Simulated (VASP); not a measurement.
# Pt4In6 at 3 levels of theory: results, times and hardware

The system is a slab of composition Pt4In6. A run at the r²SCAN level (10 atoms, 5×5×1 k mesh) took 13 min in VASP, with 1 MPI rank on an AMD EPYC (Zen 5).

Cell: 10 atoms, edges of 4.572, 4.572 and 24.476 Å, angles of 90°, 90° and 120°. Single points with forces and stress, run with VASP 6.6.1. Settings: a 5×5×1 k mesh; no spin polarisation.
- PBE+U (plane waves to 400 eV with PAW (In_d, Pt); U = 5 eV on Pt): 2.7 min with 1 MPI rank on an Intel Xeon Platinum 8559C (Emerald Rapids); no gap, largest force 0.528 eV/Å
- PBEsol+U (plane waves to 400 eV with PAW (In_d, Pt); U = 5 eV on Pt): 2.7 min with 1 MPI rank on an Intel Xeon Platinum 8559C (Emerald Rapids); no gap, largest force 0.453 eV/Å
- r²SCAN (plane waves to 440 eV with PAW (In_d, Pt); also fields on a grid): 13 min with 1 MPI rank on an AMD EPYC (Zen 5); no gap, largest force 0.389 eV/Å

No ratio to PBE+U is drawn for r²SCAN, since the runs differ in hardware and settings. The time of r²SCAN includes a first step with PBE, which took 3.2 min.

Each step of the r²SCAN run was launched with `mpirun -np 1 vasp_std > vasp.out`.

Times are wall-clock times, each measured once on a shared host, where other jobs can slow it. The results hold for the settings shown, and need not be converged.
